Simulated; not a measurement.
# Timings for CH4AlCl2N: BLYP, CCSD(T) and more

CH4AlCl2N (SMILES C[NH][Al]([Cl])[Cl]) has 9 atoms, and is taken here as neutral and with spin multiplicity 1. A run at the CCSD(T)/def2-TZVPP level (244 basis functions) needed 89 s, on 4 threads of an Arm Neoverse V2. Every run below took under five minutes.

Neighbour distances include: Al–Cl 2.08 Å, Al–N 1.75 Å, C–N 1.45 Å, N–H 1.01 Å. Single points, computed with an electronic-structure code. Each one ran with 4 threads of an Arm Neoverse V2.

| Method | Basis | Energy (hartree) | Correlation energy (hartree) | HOMO–LUMO gap (eV) | Dipole (D) | Wall time | Notes |
| --- | --- | --- | --- | --- | --- | --- | --- |
| BLYP-D4 | def2-TZVPP (244 functions) | −1258.31973 | – | 4.51 | – | 1.7 s |  |
| revPBE-D4 | def2-TZVPP (244 functions) | −1258.11163 | – | 4.64 | – | 1.7 s |  |
| B97M-V | def2-TZVPP (244 functions) | −1258.04584 | – | 5.15 | – | 8.0 s |  |
| r²SCAN-D4 | def2-TZVPP (244 functions) | −1258.21094 | – | 5.27 | 2.39 | 4.0 s | also forces |
| CAM-B3LYP-D4 | def2-TZVPP (244 functions) | −1258.34435 | – | 9.09 | – | 3.1 s |  |
| HSE06-D4 | def2-TZVPP (244 functions) | −1257.79873 | – | 5.97 | – | 2.9 s |  |
| PBE0-D4 | def2-TZVPP (244 functions) | −1257.82576 | – | 6.75 | – | 2.6 s |  |
| B2PLYP | def2-TZVPP (244 functions) | −1257.89571 | – | – | – | 4.0 s | 17 frozen orbitals |
| MP2 | def2-QZVPP (444 functions) | −1256.76659 | −0.90418 | – | – | 14 s | 17 frozen orbitals |
| RPA@PBE | def2-TZVPP (244 functions) | −1257.13720 | −1.36676 | – | – | 3.9 s | 17 frozen orbitals |
| CCSD(T) | def2-TZVPP (244 functions) | −1256.74515 | −0.91994 | – | – | 89 s | 17 frozen orbitals |

At the same numerical settings on the same kind of machine, B2PLYP/def2-TZVPP took about 2.3 times as long as BLYP-D4/def2-TZVPP, RPA@PBE/def2-TZVPP about 2.3 times and CCSD(T)/def2-TZVPP about 52 times. No ratio to BLYP-D4/def2-TZVPP is drawn for r²SCAN-D4/def2-TZVPP or MP2/def2-QZVPP, since the runs differ in settings.

The CCSD(T)/def2-TZVPP run was launched with `dft run in.yaml --threads 4 --pin off --events-out ev --progress --plain --max-ram 10444MiB`.

Each time is the wall time of a single run on a shared host, where other jobs can slow it. The times of the program are those of a development build of December 2026. Unless noted, its times include a search for a lower state from other starts. The results hold for the settings shown, and need not be converged.
